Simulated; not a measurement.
# The cost of calculations on AlHBrCl3

AlHBrCl3 has 6 atoms, and is taken here as neutral and with spin multiplicity 1. A run at the CCSD(T)/def2-TZVPP level (230 basis functions) took 33 s, on 8 threads of an Arm Neoverse V1. Every run below took under a minute.

Neighbour distances: Al–Br 2.45 Å, Al–Cl 2.08 to 2.25 Å, Br–H 1.67 Å, Cl–H 1.62 Å. The geometry comes from a search for a transition state. Single points, computed with an electronic-structure code. Each one ran with 8 threads of an Arm Neoverse V1.

| Method | Basis | Energy (hartree) | Correlation energy (hartree) | HOMO–LUMO gap (eV) | Wall time | Notes |
| --- | --- | --- | --- | --- | --- | --- |
| LDA | def2-TZVPP (230 functions) | −4188.99481 | – | – | 0.91 s |  |
| PBE-D4 | def2-TZVPP (230 functions) | −4196.97901 | – | – | 1.4 s |  |
| B97M-V | def2-TZVPP (230 functions) | −4197.17833 | – | – | 5.5 s |  |
| r²SCAN-D4 | def2-TZVPP (230 functions) | −4197.93485 | – | – | 3.4 s |  |
| HF | STO-3G (55 functions) | −4148.24666 | – | – | 0.20 s |  |
| B3LYP-D4 | def2-TZVPP (230 functions) | −4198.15974 | – | – | 4.0 s |  |
| PBE0-D4 | def2-TZVPP (230 functions) | −4197.20055 | – | 8.12 | 5.5 s |  |
| ωB97M-V | def2-TZVPP (230 functions) | −4197.83106 | – | – | 9.0 s |  |
| B2PLYP | def2-TZVPP (230 functions) | −4197.16660 | – | – | 3.8 s | 29 frozen orbitals |
| MP2 | def2-QZVPP (399 functions) | −4195.09518 | −1.33071 | – | 25 s | 29 frozen orbitals |
| RPA@PBE | def2-TZVPP (230 functions) | −4195.10024 | −1.49498 | – | 3.1 s | 29 frozen orbitals |
| CCSD(T) | def2-TZVPP (230 functions) | −4194.70522 | −1.03524 | – | 33 s | 29 frozen orbitals |

With matching settings and hardware, B2PLYP/def2-TZVPP took about 2.8 times as long as PBE-D4/def2-TZVPP, RPA@PBE/def2-TZVPP about 2.2 times and CCSD(T)/def2-TZVPP about 24 times. No ratio to PBE-D4/def2-TZVPP is drawn for MP2/def2-QZVPP, since the runs differ in settings.

The CCSD(T)/def2-TZVPP run was launched with `dft run in.yaml --threads 8 --pin off --events-out ev --progress --plain --max-ram 19148MiB`.

Each time is the wall time of a single run on a shared host, where other jobs can slow it. The program was a development build of December 2026, and later builds may differ in speed. Unless noted, its times include a search for a lower state from other starts. The results hold for the settings shown, and need not be converged.
